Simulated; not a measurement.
CH5BeNaSn at 2 levels of theory: results, times and hardware

CH5BeNaSn has 9 atoms, and is taken here as neutral and with spin multiplicity 1. A run at the CCSD(T)/def2-TZVP level (162 basis functions) took 21 s, on 2 threads of an Intel Xeon 6975P-C (Granite Rapids). Every run below took under a minute.

Neighbour distances include: Na–Sn 2.93 Å, Be–Sn 2.47 Å, Na–Be 3.19 Å, Be–C 1.69 Å. Single points, run with an electronic-structure code. Settings: core potential. Hardware for each run: 2 threads of an Intel Xeon 6975P-C (Granite Rapids).

Method   Basis                       Energy (hartree)  Correlation energy (hartree)  HOMO–LUMO gap (eV)  Dipole (D)  Wall time  Notes
PBE0     def2-TZVPD (195 functions)  −432.29914        –                             3.45                6.19        3.6 s      also forces
CCSD(T)  def2-TZVP (162 functions)   −431.44046        −0.80875                      –                   –           21 s       6 frozen orbitals

No cost ratio is given, since the runs differ in settings.

The CCSD(T)/def2-TZVP run was launched with:
    dft run input.yaml --threads 2 --pin off --max-ram 4350MiB --events-out events.jsonl --progress --plain --runs-dir runs

Times are wall-clock times, each measured once on a host shared with other jobs, which makes it rough. The program was a development build of December 2026, and later builds may differ in speed. Unless noted, its times include a search for a lower state from other starts. The results hold for the settings shown, and need not be converged.
